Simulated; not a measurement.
# Be4ZnSe at 2 levels of theory: results, times and hardware

The system is a crystal of composition Be4ZnSe. A run at the r²SCAN level (6 atoms, 12×12×6 k mesh) needed 58 s, on 1 thread of an Intel Xeon at 2.5 GHz (Skylake/Cascade Lake).

Cell: 6 atoms, space group P-6m2, edges of 3.764, 3.764 and 6.755 Å, angles of 90°, 90° and 120°, 13.81 Å³ per atom. Single points with forces and stress, computed with an electronic-structure code. Settings: a 12×12×6 k mesh; no spin polarisation. Hardware for each run: 1 thread of an Intel Xeon at 2.5 GHz (Skylake/Cascade Lake).
- PBE (plane waves to 420 eV with PAW; also bands on a path, DOS, Bader charges and populations): 4.8 min; no gap, pressure 0.0 GPa, largest force 0.001 eV/Å
- r²SCAN (plane waves to 500 eV with PAW): 58 s; no gap, pressure −0.8 GPa, largest force 0.037 eV/Å

No ratio is drawn from the two times, since the runs differ in settings.

The r²SCAN run was launched with `dft run input.yaml --threads 1 --pin off --max-ram 2560MiB --backend cpu --events-out ev --progress --plain --runs-dir out`.

Times are wall-clock times, each measured once on a host shared with other jobs, which makes it rough. The times of the program are those of a development build of December 2026. The results hold for the settings shown, and need not be converged.
